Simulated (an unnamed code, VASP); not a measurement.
# What PBE and r²SCAN cost for Cs3CoF6

The system is a crystal of composition Cs3CoF6. A run at the r²SCAN+U level (10 atoms, 5×5×5 k mesh) finished in 17 min in VASP, with 1 MPI rank on an Intel Xeon Platinum 8375C (Ice Lake).

Starting cell: 10 atoms, space group Fm-3m, edges of 6.542 Å, angles of 60°, 19.80 Å³ per atom. Relaxation of cell and atoms, computed with the unnamed code. Settings: plane waves to 420 eV with PAW; a 4×4×4 k mesh; no spin polarisation; PBE. Result: relaxed volume 20.70 Å³/atom, gap 1.56 eV.

The cell is the same as at the start above. Single point with forces, stress, populations and fields on a grid, computed with VASP 6.6.1. Settings: plane waves to 520 eV with PAW (Co, Cs_sv, F); a 5×5×5 k mesh; spin-polarised. r²SCAN+U (U = 3 eV on Co) took 17 min with 1 MPI rank on an Intel Xeon Platinum 8375C (Ice Lake). Result: no gap, pressure 3.9 GPa, largest force 1.057 eV/Å, net moment 4.00 μB.

The forces show that the atoms are well away from equilibrium. The time of r²SCAN+U includes a first step with PBE, which took 3.8 min.

Each step of the r²SCAN+U run was launched with `mpirun -np 1 vasp_std > vasp.out`.

Times are wall-clock times, each measured once on a shared host, where other jobs can slow it. The unnamed code was a development build of December 2026. Gaps are read on the k mesh, which can miss the band edges. Results belong to these settings; their convergence is not shown here.
